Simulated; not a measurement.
# What PBEsol and HSE06 cost for Ta7HO20

The system is a supercell of composition Ta7HO20. A run at the HSE06 level (28 atoms, 1×1×1 shifted k mesh) took 34 s, on 8 threads of an Arm Neoverse V1, building on an earlier run. Every run below took under a minute.

Cell: 28 atoms, edges of 12.505, 6.727 and 13.272 Å, angles of 68.6°, 30.1° and 81.3°, 17.42 Å³ per atom. Single points with forces, run with an electronic-structure code. Settings: a 1×1×1 shifted k mesh; no spin polarisation. Each one ran with 8 threads of an Arm Neoverse V1.

| Method | Basis | Gap (eV) | Largest force (eV/Å) | Wall time | Notes |
| --- | --- | --- | --- | --- | --- |
| PBEsol | PAW (an earlier set), 550 eV | 3.02 | 0.019 | 5.3 s |  |
| r²SCAN | PAW (an earlier set), 500 eV | 3.47 | 0.332 | 7.8 s |  |
| HSE06 | PAW (an earlier set), 420 eV | 4.59 | 0.620 | 34 s | started from an earlier run; also populations and analysis of states |

No ratio to PBEsol is drawn for r²SCAN or HSE06, since the runs differ in settings.

The HSE06 run was launched with `dft run input.yaml --threads 8 --pin off --max-ram 19783MiB --backend cpu --events-out ev --progress --plain --runs-dir out`.

Times are wall-clock times, each measured once on a shared host, where other jobs can slow it. The program was a development build of December 2026, and later builds may differ in speed. Gaps lie between the cell's highest filled and lowest empty level on the k mesh. The 1×1×1 mesh is coarse, and a denser one would cost more. The results hold for the settings shown, and need not be converged.
